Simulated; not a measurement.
# The cost of calculations on AlSiH3O2

AlSiH3O2 (SMILES [OH][Al][SiH+]O) has 7 atoms, and is taken here with a charge of +1 and with spin multiplicity 2. A run at the r²SCAN-D4/def2-SVP level (79 basis functions) took 2.5 s, on 2 threads of an Arm Neoverse V1.

Neighbour distances include: Al–Si 2.48 Å, Si–O 1.60 Å, Al–O 1.63 Å, Si–H 1.48 Å. Single points, run with an electronic-structure code. Settings: unrestricted. Each run used 2 threads of an Arm Neoverse V1.

| Method | Basis | Energy (hartree) | Wall time | Notes |
| --- | --- | --- | --- | --- |
| r²SCAN-D4 | def2-SVP (79 functions) | −683.52635 | 2.5 s | no search from other starts |
| HF | STO-3G (31 functions) | −673.87397 | 0.16 s |  |

No cost ratio is given, since the runs differ in settings.

The r²SCAN-D4/def2-SVP run was launched with `dft run input.yaml --threads 2 --pin off --max-ram 4350MiB --events-out events.jsonl --progress --plain --runs-dir runs`.

Each time is the wall time of a single run on a host shared with other jobs, which makes it rough. The program was a development build of December 2026, and later builds may differ in speed. Unless noted, its times include a search for a lower state from other starts. Results belong to these settings; their convergence is not shown here.
